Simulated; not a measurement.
# The cost of calculations on C3H3BBe

C3H3BBe (SMILES [BeH][C]#CC=B) has 8 atoms, and is taken here as neutral and with spin multiplicity 1. A run at the r²SCAN-D4/def2-SVP level (80 basis functions) took 2.2 s, on 2 threads of an Intel Xeon at 2.5 GHz (Skylake/Cascade Lake). Every run below took under ten seconds.

Neighbour distances include: C–C 1.22 to 1.41 Å, B–C 1.39 Å, Be–C 1.65 Å, C–H 1.09 Å. Single points, computed with an electronic-structure code. Each run used 2 threads of an Intel Xeon at 2.5 GHz (Skylake/Cascade Lake).
- r²SCAN-D4 (def2-SVP, 80 functions; no search from other starts): 2.2 s; energy −155.36071 hartree, HOMO–LUMO gap 2.89 eV
- HF (STO-3G, 28 functions): 0.35 s; energy −152.60643 hartree

No ratio is drawn from the two times, since the runs differ in settings.

The r²SCAN-D4/def2-SVP run was launched with `dft run input.yaml --threads 2 --pin off --max-ram 4350MiB --events-out events.jsonl --progress --plain --runs-dir runs`.

Each time is the wall time of a single run on a shared host, where other jobs can slow it. The program was a development build of December 2026, and later builds may differ in speed. Unless noted, its times include a search for a lower state from other starts. The results hold for the settings shown, and need not be converged.
